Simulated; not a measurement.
# What PBEsol and r²SCAN cost for Na5BrCl4

The system is a crystal of composition Na5BrCl4. A relaxation of cell and atoms at the r²SCAN+rVV10 level (10 atoms, 8×8×8 k mesh) needed 3.0 min, on 4 threads of an Arm Neoverse V1. Every run below took under five minutes.

Starting cell: 10 atoms, space group I-4m2, edges of 15.812 Å, angles of 163.9°, 163.9° and 22.9°, 30.45 Å³ per atom. Relaxation of cell and atoms, computed with an electronic-structure code. Settings: plane waves to 500 eV with PAW; an 8×8×8 k mesh; no spin polarisation. r²SCAN+rVV10 took 3.0 min on 4 threads of an Arm Neoverse V1. Result: relaxed volume 29.87 Å³/atom, gap 4.81 eV.

Starting cell: 10 atoms, space group I-4m2, edges of 14.382 Å, angles of 163.9°, 163.9° and 22.8°, 22.78 Å³ per atom. Relaxation of cell and atoms, run with an electronic-structure code. Further output: fields on a grid. Settings: plane waves to 420 eV with PAW; an 8×8×8 k mesh; no spin polarisation. PBEsol took 2.8 min on 4 threads of an Arm Neoverse V1. Result: relaxed volume 30.45 Å³/atom, gap 4.22 eV.

The r²SCAN+rVV10 run was launched with `dft run input.yaml --threads 4 --pin off --max-ram 4608MiB --backend cpu --events-out ev --progress --plain --runs-dir out`.

Times are wall-clock times, each measured once on a host shared with other jobs, which makes it rough. The times of the program are those of a development build of December 2026. Gaps are read on the k mesh, which can miss the band edges. The results hold for the settings shown, and need not be converged.
